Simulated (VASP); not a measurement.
# The cost of calculations on LiAlSi2H2O7

The system is a periodic cell of composition LiAlSi2H2O7. A run at the r²SCAN level (26 atoms, 5×3×3 k mesh) took 11 min in VASP, on one NVIDIA H100 GPU and 4 MPI ranks on an AMD EPYC 7R13 (Zen 3).

Cell: 26 atoms, space group P1, edges of 4.992, 7.706 and 8.700 Å, angles of 114.4°, 90.1° and 90.1°, 11.72 Å³ per atom. Single points with forces, stress and field gradients, run with VASP 6.6.1. Settings: a 5×3×3 k mesh; no spin polarisation.

| Method | Basis | Gap (eV) | Pressure (GPa) | Largest force (eV/Å) | Wall time | Hardware |
| --- | --- | --- | --- | --- | --- | --- |
| PBEsol | PAW (Al, H, Li_sv, O, Si), 650 eV | 4.80 | −2.0 | 0.195 | 8.7 min | 1 × NVIDIA H100 + 1 MPI rank, AMD EPYC 7R13 (Zen 3) |
| r²SCAN | PAW (Al, H, Li_sv, O, Si), 720 eV | 5.48 | −4.2 | 0.485 | 11 min | 1 × NVIDIA H100 + 4 MPI ranks, AMD EPYC 7R13 (Zen 3) |

No ratio is drawn from the two times, since the runs differ in hardware and settings. The time of r²SCAN includes a first step with PBE, which took 5.0 min. A busy host probably lengthened the runs of PBEsol and r²SCAN.

Each step of the r²SCAN run was launched with `mpirun -np 4 vasp_std > vasp.out`.

Each time is the wall time of a single run on a host shared with other jobs, which makes it rough. Other jobs may have used the GPU too. Gaps are read on the k mesh, which can miss the band edges. Results belong to these settings; their convergence is not shown here.
